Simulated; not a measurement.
MgSi2NH7 at 2 levels of theory: results, times and hardware

MgSi2NH7 (SMILES [H].[Mg][N]([SiH3])[SiH3]) has 11 atoms, and is taken here as neutral and with spin multiplicity 3, which need not be its ground state. A run at the r²SCAN-D4/def2-SVP level (103 basis functions) needed 4.8 s, on 2 threads of an Arm Neoverse V2. Every run below took under ten seconds.

Neighbour distances: Si–N 1.72 Å, Mg–N 2.17 Å, Si–H 1.46 to 1.48 Å. No bond of normal length joins MgSi2NH6 and H, which come within 2.26 Å. Single points, computed with an electronic-structure code. Settings: unrestricted. Each run used 2 threads of an Arm Neoverse V2.

Method     Basis                     Energy (hartree)  Wall time  Notes
r²SCAN-D4  def2-SVP (103 functions)  −837.54537        4.8 s      no search from other starts
HF         STO-3G (39 functions)     −825.97486        0.81 s

No ratio is drawn from the two times, since the runs differ in settings.

The r²SCAN-D4/def2-SVP run was launched with:
    dft run input.yaml --threads 2 --pin off --max-ram 5220MiB --events-out events.jsonl --progress --plain --runs-dir runs

Times are wall-clock times, each measured once on a shared host, where other jobs can slow it. The times of the program are those of a development build of December 2026. Unless noted, its times include a search for a lower state from other starts. Results belong to these settings; their convergence is not shown here.
